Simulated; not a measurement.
Timings for CH3GeNO: wPBEh and B97

CH3GeNO (SMILES N=[C]1[O][GeH2]1) has 7 atoms, and is taken here as neutral and with spin multiplicity 3, which need not be its ground state. A run at the B97/def2-TZVPP level (183 basis functions) needed 65 s, on 2 threads of an Arm Neoverse V1. Every run below took under five minutes.

Neighbour distances include: Ge–O 1.92 Å, Ge–C 1.94 Å, C–O 1.31 Å, C–N 1.24 Å. Single points with forces, computed with an electronic-structure code. Settings: unrestricted. Each one ran with 2 threads of an Arm Neoverse V1.

Method  Basis                       Energy (hartree)  Dipole (D)  Wall time  Notes
wPBEh   pcseg-2 (175 functions)     −2246.38319       1.55        7.5 s      density fitting
B97     def2-TZVPP (183 functions)  −2246.63086       1.42        65 s

No cost ratio is given, since the runs differ in settings.

The B97/def2-TZVPP run was launched with:
    dft run in.yaml --threads 2 --pin off --events-out ev --progress --plain --max-ram 4352MiB

Each time is the wall time of a single run on a host shared with other jobs, which makes it rough. The program was a development build of December 2026, and later builds may differ in speed. Unless noted, its times include a search for a lower state from other starts. The results hold for the settings shown, and need not be converged.
